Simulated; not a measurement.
# Timings for LuYBr6: PBEsol and r²SCAN

The system is a crystal of composition LuYBr6. A relaxation of cell and atoms at the r²SCAN+rVV10 level (8 atoms, 6×6×4 k mesh) took 66 s, on 4 threads of an Arm Neoverse V1.

Starting cell: 8 atoms, space group P4/mmm, edges of 4.800, 4.800 and 8.158 Å, angles of 90°, 23.50 Å³ per atom. Relaxation of cell and atoms, run with an electronic-structure code. Settings: plane waves to 500 eV with PAW; a 6×6×4 k mesh; no spin polarisation. r²SCAN+rVV10 took 66 s on 4 threads of an Arm Neoverse V1. Result: relaxed volume 24.25 Å³/atom, gap 1.58 eV.

Starting cell: 8 atoms, space group P4/mmm, edges of 4.897, 4.897 and 10.902 Å, angles of 90°, 32.67 Å³ per atom. Relaxation of cell and atoms, run with an electronic-structure code. Settings: plane waves to 420 eV with PAW; a 4×4×2 k mesh; no spin polarisation. PBEsol took 35 s on 4 threads of an Arm Neoverse V1. Result: relaxed volume 23.50 Å³/atom, gap 1.05 eV.

The r²SCAN+rVV10 run was launched with `dft run input.yaml --threads 4 --pin off --max-ram 4608MiB --backend cpu --events-out ev --progress --plain --runs-dir out`.

Times are wall-clock times, each measured once on a shared host, where other jobs can slow it. The program was a development build of December 2026, and later builds may differ in speed. Gaps are read on the k mesh, which can miss the band edges. The results hold for the settings shown, and need not be converged.
